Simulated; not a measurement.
# Timings for Cu16S: PBE, r²SCAN and more

The system is a slab of composition Cu16S. A run at the r²SCAN level (17 atoms, 6×6×1 k mesh) took 7.1 s, on one NVIDIA H100 GPU and 2 threads of an AMD EPYC 7R13 (Zen 3). Every run below took under a minute.

Cell: 17 atoms, edges of 5.105, 5.105 and 21.915 Å, angles of 90°. Single points with forces, computed with an electronic-structure code. Settings: a 6×6×1 k mesh; no spin polarisation. Each one ran with one NVIDIA H100 GPU and 2 threads of an AMD EPYC 7R13 (Zen 3).

| Method | Basis | Gap (eV) | Largest force (eV/Å) | Wall time |
| --- | --- | --- | --- | --- |
| PBE | PAW, 420 eV | none | 0.380 | 11 s |
| revPBE-D3(BJ) | PAW, 420 eV | none | 0.351 | 16 s |
| r²SCAN | PAW, 500 eV | none | 0.453 | 7.1 s |

No ratio to PBE is drawn for r²SCAN, since the runs differ in settings.

Each time is the wall time of a single run on a shared host, where other jobs can slow it. Other jobs may have used the GPU too. The program was a development build of December 2026, and later builds may differ in speed. Results belong to these settings; their convergence is not shown here.
